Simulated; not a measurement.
# GeN: results and run times by method

GeN has 2 atoms, and is taken here as neutral and with spin multiplicity 6, which need not be its ground state. A run at the full CI/cc-pVDZ level (41 basis functions) needed 50 s, on one NVIDIA H100 GPU and 2 threads of an AMD EPYC 7R13 (Zen 3). Every run below took under a minute.

Neighbour distances: Ge–N 2.00 Å. Single points, computed with an electronic-structure code.

| Method | Basis | Energy (hartree) | Correlation energy (hartree) | Dipole (D) | Wall time | Hardware | Notes |
| --- | --- | --- | --- | --- | --- | --- | --- |
| LDA | cc-pVTZ (73 functions) | −2127.91730 | – | – | 0.63 s | 1 thread, AMD EPYC 7R43 (Zen 3) | unrestricted |
| PBE | cc-pVTZ (73 functions) | −2131.16337 | – | – | 1.0 s | 1 thread, AMD EPYC 7R43 (Zen 3) | unrestricted |
| r²SCAN | cc-pVTZ (73 functions) | −2131.51227 | – | 0.66 | 3.2 s | 1 thread, AMD EPYC 7R43 (Zen 3) | unrestricted; also forces |
| HF | cc-pVTZ (73 functions) | −2129.72078 | – | – | 0.81 s | 1 thread, AMD EPYC 7R43 (Zen 3) | unrestricted |
| B3LYP | cc-pVTZ (73 functions) | −2131.58813 | – | – | 1.5 s | 1 thread, AMD EPYC 7R43 (Zen 3) | unrestricted |
| PBE0 | cc-pVTZ (73 functions) | −2131.22386 | – | 0.71 | 2.0 s | 1 thread, AMD EPYC 7R43 (Zen 3) | unrestricted; also forces |
| ωB97M-V | cc-pVTZ (73 functions) | −2131.41647 | – | 0.82 | 6.0 s | 1 thread, AMD EPYC 7R43 (Zen 3) | unrestricted; also forces |
| B2PLYP | cc-pVTZ (73 functions) | −2131.09430 | – | – | 1.9 s | 1 thread, AMD EPYC 7R43 (Zen 3) | 15 frozen orbitals; unrestricted |
| MP2 | def2-mTZVP (55 functions) | −2129.81424 | −0.13376 | – | 0.93 s | 1 thread, AMD EPYC 7R43 (Zen 3) | 15 frozen orbitals; unrestricted |
| RPA@PBE | cc-pVTZ (73 functions) | −2130.03383 | −0.34278 | – | 1.3 s | 1 thread, AMD EPYC 7R43 (Zen 3) | 15 frozen orbitals; unrestricted |
| CCSD(T) | cc-pVTZ (73 functions) | −2129.92055 | −0.19977 | – | 7.5 s | 1 thread, AMD EPYC 7R43 (Zen 3) | 15 frozen orbitals; unrestricted; also forces |
| CCSDT(Q) | cc-pVTZ (73 functions) | −2129.92207 | −0.20129 | – | 42 s | 1 thread, AMD EPYC 7R43 (Zen 3) | 15 frozen orbitals; unrestricted |
| CCSDTQ | cc-pVDZ (41 functions) | −2129.79887 | −0.16039 | – | 18 s | 1 × NVIDIA H100 + 2 threads, AMD EPYC 7R13 (Zen 3) | 15 frozen orbitals; unrestricted |
| full CI | cc-pVDZ (41 functions) | −2129.79818 | – | – | 50 s | 1 × NVIDIA H100 + 2 threads, AMD EPYC 7R13 (Zen 3) | 15 frozen orbitals; restricted open-shell |

No ratio to PBE/cc-pVTZ is drawn for the higher levels, because of different hardware or settings or searches for a lower state. CCSDT(Q)/cc-pVTZ lies 1.52 millihartree below CCSD(T)/cc-pVTZ.

The full CI/cc-pVDZ run was launched with `dft run in.yaml --threads 2 --pin off --events-out ev --progress --plain --max-ram 49920MiB --backend cuda --devices 0, --max-vram 37GiB`.

Times are wall-clock times, each measured once on a shared host, where other jobs can slow it. Other jobs may have used the GPU too. The times of the program are those of a development build of December 2026. Unless noted, its times include a search for a lower state from other starts. The results hold for the settings shown, and need not be converged.
